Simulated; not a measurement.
# The cost of calculations on CH4BFO2

CH4BFO2 (SMILES OB(O)CF) has 9 atoms, and is taken here as neutral and with spin multiplicity 3, which need not be its ground state. A run at the r²SCAN0/def2-TZVPD level (230 basis functions) finished in 2.9 min, on 2 threads of an Arm Neoverse V1.

Neighbour distances include: C–F 1.38 Å, B–O 1.36 to 1.37 Å, B–C 1.58 Å, O–H 0.96 Å. Single points, run with an electronic-structure code. Each one ran with 2 threads of an Arm Neoverse V1.

| Method | Basis | Energy (hartree) | Dipole (D) | Wall time | Notes |
| --- | --- | --- | --- | --- | --- |
| RPBE-D3(BJ)-ATM | pcseg-2 (206 functions) | −315.63623 | – | 38 s | unrestricted |
| r²SCAN0 | def2-TZVPD (230 functions) | −315.41046 | 3.27 | 2.9 min | restricted open-shell; also forces |
| r²SCAN50 | aug-cc-pVDZ (151 functions) | −315.26722 | 1.16 | 61 s | unrestricted; also forces |

No ratio to RPBE-D3(BJ)-ATM/pcseg-2 is drawn for r²SCAN0/def2-TZVPD or r²SCAN50/aug-cc-pVDZ, since the runs differ in settings.

The r²SCAN0/def2-TZVPD run was launched with `dft run in.yaml --threads 2 --pin off --events-out ev --progress --plain --max-ram 4352MiB`.

Each time is the wall time of a single run on a host shared with other jobs, which makes it rough. The program was a development build of December 2026, and later builds may differ in speed. Unless noted, its times include a search for a lower state from other starts. The results hold for the settings shown, and need not be converged.
